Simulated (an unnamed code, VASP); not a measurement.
# What r²SCAN cost for CsH

The system is a crystal of composition CsH. A relaxation of cell and atoms at the r²SCAN+rVV10 level (4 atoms, 6×6×6 k mesh) needed 43 min in VASP, with 1 MPI rank on an Intel Xeon.

Starting cell: 4 atoms, space group Cmcm, edges of 6.028, 6.028 and 4.948 Å, angles of 90°, 90° and 142.4°, 27.44 Å³ per atom. Relaxation of cell and atoms, run with VASP 6.6.1. Settings: plane waves to 550 eV with PAW (Cs_sv, H); a 6×6×6 k mesh; no spin polarisation. r²SCAN+rVV10 took 43 min with 1 MPI rank on an Intel Xeon. Result: relaxed volume 28.38 Å³/atom, gap 3.04 eV.

The time of r²SCAN+rVV10 includes a first relaxation with PBE, which took 8.5 min.

Starting cell: 4 atoms, space group Cmc2_1, edges of 4.503, 4.503 and 7.355 Å, angles of 90°, 90° and 119.4°, 32.50 Å³ per atom. Relaxation of cell and atoms, run with the unnamed code. Settings: plane waves to 420 eV with PAW; a 6×6×4 k mesh; no spin polarisation; PBEsol. Result: relaxed volume 36.76 Å³/atom, gap 2.87 eV.

Each step of the r²SCAN+rVV10 run was launched with `mpirun -np 1 vasp_std > vasp.out`.

Each time is the wall time of a single run on a shared host, where other jobs can slow it. The unnamed code was a development build of December 2026. Gaps are read on the k mesh, which can miss the band edges. Results belong to these settings; their convergence is not shown here.
